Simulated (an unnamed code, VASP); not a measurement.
# WMo2S6 at 2 levels of theory: results, times and hardware

The system is a crystal of composition WMo2S6. A relaxation of cell and atoms at the r²SCAN+rVV10 level (9 atoms, 6×6×4 k mesh) needed 2.2 min in the unnamed code, on 4 threads of an Arm Neoverse V2.

Starting cell: 9 atoms, space group C2/m, edges of 6.237, 6.237 and 8.113 Å, angles of 121.2°, 121.2° and 40°, 18.78 Å³ per atom. Relaxation of cell and atoms, run with the unnamed code. Further output: fields on a grid. Settings: plane waves to 500 eV with PAW; a 6×6×4 k mesh; no spin polarisation. r²SCAN+rVV10 took 2.2 min on 4 threads of an Arm Neoverse V2. Result: relaxed volume 19.14 Å³/atom, no gap.

The cell is the same as at the start above. Single point with forces and stress, computed with VASP 6.6.1. Settings: plane waves to 500 eV with PAW (Mo_sv, S, W_sv); a 6×6×4 k mesh; no spin polarisation; PBEsol. Result: no gap, pressure 0.1 GPa, largest force 0.015 eV/Å.

The r²SCAN+rVV10 run was launched with `dft run input.yaml --threads 4 --pin off --max-ram 4608MiB --backend cpu --events-out ev --progress --plain --runs-dir out`.

Each time is the wall time of a single run on a shared host, where other jobs can slow it. The times of the unnamed code are those of a development build of December 2026. Results belong to these settings; their convergence is not shown here.
